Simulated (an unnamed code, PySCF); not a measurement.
# C4H4BrF3 at 4 levels of theory: results, times and hardware

C4H4BrF3 (SMILES FC(F)(F)C=CCBr) has 12 atoms, and is taken here as neutral and with spin multiplicity 1. A run at the CCSD(T)/def2-SVP level (150 basis functions) finished in 65 s in the unnamed code, on 4 threads of an Arm Neoverse V1.

Neighbour distances: C–Br 1.98 Å, C–F 1.34 to 1.35 Å, C–C 1.34 to 1.50 Å, C–H 1.09 to 1.10 Å. Single points, computed with the unnamed code. Hardware for each run: 4 threads of an Arm Neoverse V1.

| Method | Basis | Energy (hartree) | Correlation energy (hartree) | Wall time | Notes |
| --- | --- | --- | --- | --- | --- |
| MP2 | def2-TZVPP (321 functions) | −3026.37945 | −1.65974 | 11 s | 16 frozen orbitals |
| CCSD(T) | def2-SVP (150 functions) | −3025.24056 | −1.38398 | 65 s | 16 frozen orbitals |

No ratio is drawn from the two times, since the runs differ in settings.

Another geometry was used too. Neighbour distances: C–Br 1.95 Å, C–F 1.34 Å, C–C 1.32 to 1.50 Å, C–H 1.08 to 1.09 Å. TDDFT calculation with polarisability, computed with PySCF 2.14.0 (with in-house routines). Settings: def2-SVPD (222 functions); density fitting; PBE0 (6 singlets and 2 triplets). Result: lowest singlet excitation 6.16 eV, HOMO–LUMO gap 7.46 eV.

Another geometry was used too. Neighbour distances: C–Br 1.97 Å, C–F 1.34 Å, C–C 1.32 to 1.50 Å, C–H 1.08 to 1.09 Å. Single point, computed with the unnamed code. Settings: def2-SVP (150 functions); no search from other starts. r²SCAN-D4 took 2.2 s on 4 threads of an Arm Neoverse V1. Result: energy −3027.63091 hartree.

The CCSD(T)/def2-SVP run was launched with `dft run input.yaml --threads 4 --pin off --max-ram 7830MiB --events-out events.jsonl --progress --plain --runs-dir runs`.

Each time is the wall time of a single run on a shared host, where other jobs can slow it. The unnamed code was a development build of December 2026, and later builds may differ in speed. Unless noted, its times include a search for a lower state from other starts. The results hold for the settings shown, and need not be converged.
